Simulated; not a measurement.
# Zr4P4: results and run times by method

Zr4P4 has 8 atoms, and is taken here with a charge of +1 and with spin multiplicity 2. A run at the PBE0-D4/def2-TZVP level (308 basis functions) finished in 3.6 min, on 4 threads of an Arm Neoverse V2. Every run below took under five minutes.

Neighbour distances: Zr–Zr 2.81 to 3.40 Å, Zr–P 2.47 to 2.65 Å, P–P 2.38 Å. Single points, computed with an electronic-structure code. Settings: def2-TZVP (308 functions); unrestricted; no search from other starts; core potential. Each run used 4 threads of an Arm Neoverse V2.

| Method | Energy (hartree) | Wall time | Notes |
| --- | --- | --- | --- |
| PBE-D4 | −1553.15104 | 49 s | started from an earlier run |
| r²SCAN-D4 | −1553.65985 | 2.3 min | started from an earlier run |
| PBE0-D4 | −1553.11744 | 3.6 min |  |

No ratio to PBE-D4 is drawn for r²SCAN-D4 or PBE0-D4, because of different settings or a start from an earlier run.

The PBE0-D4 run was launched with `dft run in.yaml --threads 4 --pin off --events-out ev --progress --plain --max-ram 6963MiB`.

Each time is the wall time of a single run on a host shared with other jobs, which makes it rough. The program was a development build of December 2026, and later builds may differ in speed. Results belong to these settings; their convergence is not shown here.
